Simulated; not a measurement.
# How long does CCSD(T) take for C3H4F2O?

C3H4F2O (SMILES CC(=O)C(F)F) has 10 atoms, and is taken here as neutral and with spin multiplicity 1. A run at the CCSD(T)/def2-TZVPP level (242 basis functions) took 3.1 min, on 4 threads of an Arm Neoverse V2.

Neighbour distances: C–F 1.35 to 1.36 Å, C–O 1.20 Å, C–C 1.49 to 1.53 Å, C–H 1.09 Å. Single points, computed with an electronic-structure code. Each run used 4 threads of an Arm Neoverse V2.

| Method | Basis | Energy (hartree) | Correlation energy (hartree) | HOMO–LUMO gap (eV) | Dipole (D) | Wall time | Notes |
| --- | --- | --- | --- | --- | --- | --- | --- |
| LDA | def2-TZVPP (242 functions) | −388.91749 | – | 3.67 | – | 1.1 s |  |
| BLYP-D4 | def2-TZVPP (242 functions) | −391.73403 | – | 3.84 | – | 1.6 s |  |
| B97M-V | def2-TZVPP (242 functions) | −391.70199 | – | 4.65 | – | 7.5 s |  |
| r²SCAN-D4 | def2-TZVPP (242 functions) | −391.60902 | – | 4.32 | 1.30 | 3.9 s | also forces |
| HSE06-D4 | def2-TZVPP (242 functions) | −391.37163 | – | 5.82 | – | 2.5 s |  |
| PBE0-D4 | def2-TZVPP (242 functions) | −391.38985 | – | 6.62 | – | 2.2 s |  |
| ωB97X-V | def2-TZVPP (242 functions) | −391.67062 | – | 11.54 | – | 6.0 s |  |
| B2PLYP | def2-TZVPP (242 functions) | −391.53747 | – | – | – | 4.5 s | 6 frozen orbitals |
| MP2 | def2-QZVPP (462 functions) | −391.16157 | −1.31031 | – | – | 19 s | 6 frozen orbitals |
| RPA@PBE | def2-TZVPP (242 functions) | −391.63678 | −1.87507 | – | – | 4.7 s | 6 frozen orbitals |
| CCSD(T) | def2-TZVPP (242 functions) | −391.11383 | −1.27972 | – | – | 3.1 min | 6 frozen orbitals |

On like hardware and at like settings, B2PLYP/def2-TZVPP took about 4.2 times as long as LDA/def2-TZVPP, RPA@PBE/def2-TZVPP about 4.5 times and CCSD(T)/def2-TZVPP about 180 times. No ratio to LDA/def2-TZVPP is drawn for r²SCAN-D4/def2-TZVPP or MP2/def2-QZVPP, since the runs differ in settings.

The CCSD(T)/def2-TZVPP run was launched with `dft run in.yaml --threads 4 --pin off --events-out ev --progress --plain --max-ram 10444MiB`.

Each time is the wall time of a single run on a shared host, where other jobs can slow it. The times of the program are those of a development build of December 2026. Unless noted, its times include a search for a lower state from other starts. Results belong to these settings; their convergence is not shown here.
